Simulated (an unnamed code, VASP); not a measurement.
# Al32SnP31 at 2 levels of theory: results, times and hardware

The system is a supercell of composition Al32SnP31 with a charge of +1 per cell. A run at the HSE06 level (64 atoms, 1×1×1 shifted k mesh) needed 12 s in the unnamed code, on one NVIDIA GB200 GPU and 8 threads of an Arm Neoverse V2.

Cell: 64 atoms, edges of 10.940 Å, angles of 90°, 20.46 Å³ per atom. Single point with forces, populations and analysis of states, computed with the unnamed code. Settings: plane waves to 420 eV with PAW; a 1×1×1 shifted k mesh; no spin polarisation; symmetry off. HSE06 took 12 s on one NVIDIA GB200 GPU and 8 threads of an Arm Neoverse V2. Result: gap 0.70 eV, largest force 0.220 eV/Å.

The cell is the same as above. Single point with forces, stress and fields on a grid, computed with VASP 6.6.1. Settings: plane waves to 400 eV with PAW (Al, P, Sn_d); a 1×1×1 shifted k mesh; no spin polarisation; symmetry off. PBEsol with 1 MPI rank on an Intel Xeon Platinum 8559C (Emerald Rapids). Result: largest force 0.366 eV/Å.

The HSE06 run was launched with `dft run in.yaml --threads 8 --pin off --max-ram 118750MiB --runs-dir r --events-out ev --progress --plain --backend cuda --devices 0, --max-vram 170GiB`.

Times are wall-clock times, each measured once on a shared host, where other jobs can slow it. Other jobs may have used the GPU too. The unnamed code was a development build of December 2026, and later builds may differ in speed. Gaps lie between the cell's highest filled and lowest empty level on the k mesh. Results belong to these settings; their convergence is not shown here.
